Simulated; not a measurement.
# C6H7In: results and run times by method

C6H7In has 14 atoms, and is taken here as neutral and with spin multiplicity 1. A geometry optimisation at the B3LYP-D4/def2-TZVP level (278 basis functions) needed 90 s, on 4 threads of an Intel Xeon Platinum 8259CL (Cascade Lake). Every run below took under five minutes.

Neighbour distances at the start: In–C 2.71 to 2.72 Å, C–C 1.43 to 1.50 Å, C–H 1.10 to 1.11 Å. Geometry optimisations, run with an electronic-structure code. Settings: core potential.

| Method | Basis | Energy (hartree) | Dipole (D) | Wall time | Hardware |
| --- | --- | --- | --- | --- | --- |
| PBE-D4 | def2-SVP (145 functions) | −422.55068 | 1.18 | 8.1 s | 4 threads, Intel Xeon Platinum 8375C (Ice Lake) |
| r²SCAN-D4 | def2-TZVP (278 functions) | −423.03063 | 0.65 | 68 s | 4 threads, Intel Xeon Platinum 8259CL (Cascade Lake) |
| HF | def2-SVP (145 functions) | −420.33515 | 0.92 | 19 s | 4 threads, Intel Xeon Platinum 8375C (Ice Lake) |
| B3LYP-D4 | def2-TZVP (278 functions) | −423.19109 | 1.61 | 90 s | 4 threads, Intel Xeon Platinum 8259CL (Cascade Lake) |
| PBE0-D4 | def2-TZVP (278 functions) | −422.82601 | 0.83 | 52 s | 4 threads, AMD EPYC 7R13 (Zen 3) |

No ratio to PBE-D4/def2-SVP is drawn for r²SCAN-D4/def2-TZVP, B3LYP-D4/def2-TZVP or PBE0-D4/def2-TZVP, since the runs differ in hardware and settings.

The B3LYP-D4/def2-TZVP run was launched with `dft run input.yaml --threads 4 --pin off --max-ram 10240MiB --backend cpu --events-out ev --progress --plain --runs-dir out`.

Each time is the wall time of a single run on a host shared with other jobs, which makes it rough. The program was a development build of December 2026, and later builds may differ in speed. Unless noted, its times include a search for a lower state from other starts. The results hold for the settings shown, and need not be converged.
